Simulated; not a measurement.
# What PBE and r²SCAN cost for MgCu4O4Cl4

The system is a periodic cell of composition MgCu4O4Cl4. A run at the r²SCAN level (13 atoms, 7×6×5 k mesh) finished in 8.2 min, on 1 thread of an Arm Neoverse V2. Every run below took under ten minutes.

Cell: 13 atoms, space group P1, edges of 5.298, 6.496 and 6.546 Å, angles of 90.8°, 90.2° and 113.2°, 15.93 Å³ per atom. Single points with forces, stress, populations and field gradients, computed with an electronic-structure code. Settings: a 7×6×5 k mesh; no spin polarisation. Hardware for each run: 1 thread of an Arm Neoverse V2.

| Method | Basis | Gap (eV) | Pressure (GPa) | Largest force (eV/Å) | Wall time | Notes |
| --- | --- | --- | --- | --- | --- | --- |
| PBE | PAW, 550 eV | 0.04 | 0.4 | 0.092 | 8.0 min | also fields on a grid |
| r²SCAN | PAW, 500 eV | 0.09 | −3.1 | 0.397 | 8.2 min |  |

No ratio is drawn from the two times, since the runs differ in settings.

The r²SCAN run was launched with `dft run input.yaml --threads 1 --pin off --max-ram 3072MiB --backend cpu --events-out ev --progress --plain --runs-dir out`.

Times are wall-clock times, each measured once on a shared host, where other jobs can slow it. The program was a development build of December 2026, and later builds may differ in speed. Gaps are read on the k mesh, which can miss the band edges. The results hold for the settings shown, and need not be converged.
